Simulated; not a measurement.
# Timings for AlH3SeS: r²SCAN, CCSD(T) and more

AlH3SeS (SMILES [AlH2-]1[SH+][Se]1) has 6 atoms, and is taken here as neutral and with spin multiplicity 1. A run at the CCSD(T)/def2-TZVP level (140 basis functions) needed 61 s, on 1 thread of an Intel Xeon at 2.5 GHz (Skylake/Cascade Lake). Every run below took under five minutes.

Neighbour distances include: Se–S 2.26 Å, Al–Se 2.34 Å, Al–S 2.43 Å, S–H 1.34 Å. Single points, computed with an electronic-structure code. Each one ran with 1 thread of an Intel Xeon at 2.5 GHz (Skylake/Cascade Lake).
- r²SCAN-D4 (def2-SVP, 83 functions; no search from other starts): 6.8 s; energy −3043.45636 hartree
- HF (STO-3G, 39 functions): 2.2 s; energy −3007.53756 hartree

No ratio is drawn from the two times, since the runs differ in settings. A busy host probably lengthened the runs of r²SCAN-D4/def2-SVP and HF/STO-3G.

Another geometry was used too. Neighbour distances include: Se–S 2.30 Å, Al–Se 2.40 Å, Al–S 2.48 Å, S–H 1.36 Å. Single point, computed with an electronic-structure code. Settings: def2-TZVP (140 functions). CCSD(T) (19 frozen orbitals) took 61 s on 1 thread of an Intel Xeon at 2.5 GHz (Skylake/Cascade Lake). Result: energy −3041.67867 hartree, correlation energy −0.58102 hartree.

The CCSD(T)/def2-TZVP run was launched with `dft run input.yaml --threads 1 --pin off --max-ram 2610MiB --events-out events.jsonl --progress --plain --runs-dir runs`.

Times are wall-clock times, each measured once on a host shared with other jobs, which makes it rough. The times of the program are those of a development build of December 2026. Unless noted, its times include a search for a lower state from other starts. The results hold for the settings shown, and need not be converged.
